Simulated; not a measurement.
The cost of calculations on AlAsH2

AlAsH2 has 4 atoms, and is taken here with a charge of +1 and with spin multiplicity 2. A run at the CCSDTQ/cc-pVDZ level (55 basis functions) needed 17 s, on one NVIDIA H100 GPU and 2 threads of an AMD EPYC 7R13 (Zen 3). Every run below took under a minute.

Neighbour distances: Al–As 2.22 Å, As–H 1.57 Å, Al–H 1.58 Å. Single points, computed with an electronic-structure code.

Method    Basis                    Energy (hartree)  Correlation energy (hartree)  Wall time  Hardware                                            Notes
LDA       cc-pVTZ (105 functions)  −2474.87043       –                             9.5 s      1 × NVIDIA H100 + 2 threads, AMD EPYC 7R13 (Zen 3)  unrestricted
PBE       cc-pVTZ (105 functions)  −2478.76054       –                             13 s       1 × NVIDIA H100 + 2 threads, AMD EPYC 7R13 (Zen 3)  unrestricted
r²SCAN    cc-pVTZ (105 functions)  −2479.19845       –                             13 s       1 × NVIDIA H100 + 2 threads, AMD EPYC 7R13 (Zen 3)  unrestricted
HF        cc-pVTZ (105 functions)  −2477.05420       –                             2.4 s      1 thread, AMD EPYC 7R13 (Zen 3)                     unrestricted
B3LYP     cc-pVTZ (105 functions)  −2479.30248       –                             13 s       1 × NVIDIA H100 + 2 threads, AMD EPYC 7R13 (Zen 3)  unrestricted
PBE0      cc-pVTZ (105 functions)  −2478.84974       –                             15 s       1 × NVIDIA H100 + 2 threads, AMD EPYC 7R13 (Zen 3)  unrestricted
ωB97M-V   cc-pVTZ (105 functions)  −2479.09236       –                             18 s       1 × NVIDIA H100 + 2 threads, AMD EPYC 7R13 (Zen 3)  unrestricted
B2PLYP    cc-pVTZ (105 functions)  −2478.70664       –                             15 s       1 × NVIDIA H100 + 2 threads, AMD EPYC 7R13 (Zen 3)  19 frozen orbitals; unrestricted
RPA@PBE   cc-pVTZ (105 functions)  −2477.37185       −0.34810                      12 s       1 × NVIDIA H100 + 2 threads, AMD EPYC 7R13 (Zen 3)  19 frozen orbitals; unrestricted
CCSD(T)   cc-pVTZ (105 functions)  −2477.26036       −0.20613                      14 s       1 × NVIDIA H100 + 2 threads, AMD EPYC 7R13 (Zen 3)  19 frozen orbitals; unrestricted
CCSDT(Q)  cc-pVTZ (105 functions)  −2477.26192       −0.20769                      17 s       1 × NVIDIA H100 + 2 threads, AMD EPYC 7R13 (Zen 3)  19 frozen orbitals; unrestricted
CCSDTQ    cc-pVDZ (55 functions)   −2477.14110       −0.17383                      17 s       1 × NVIDIA H100 + 2 threads, AMD EPYC 7R13 (Zen 3)  19 frozen orbitals; restricted open-shell

No ratio to PBE/cc-pVTZ is drawn for the higher levels, because of different settings or searches for a lower state. CCSDT(Q)/cc-pVTZ lies 1.56 millihartree below CCSD(T)/cc-pVTZ.

The CCSDTQ/cc-pVDZ run was launched with:
    dft run in.yaml --threads 2 --pin off --events-out ev --progress --plain --max-ram 15360MiB --backend cuda --devices 0, --max-vram 18GiB

Each time is the wall time of a single run on a host shared with other jobs, which makes it rough. Other jobs may have used the GPU too. The times of the program are those of a development build of December 2026. Unless noted, its times include a search for a lower state from other starts. Results belong to these settings; their convergence is not shown here.
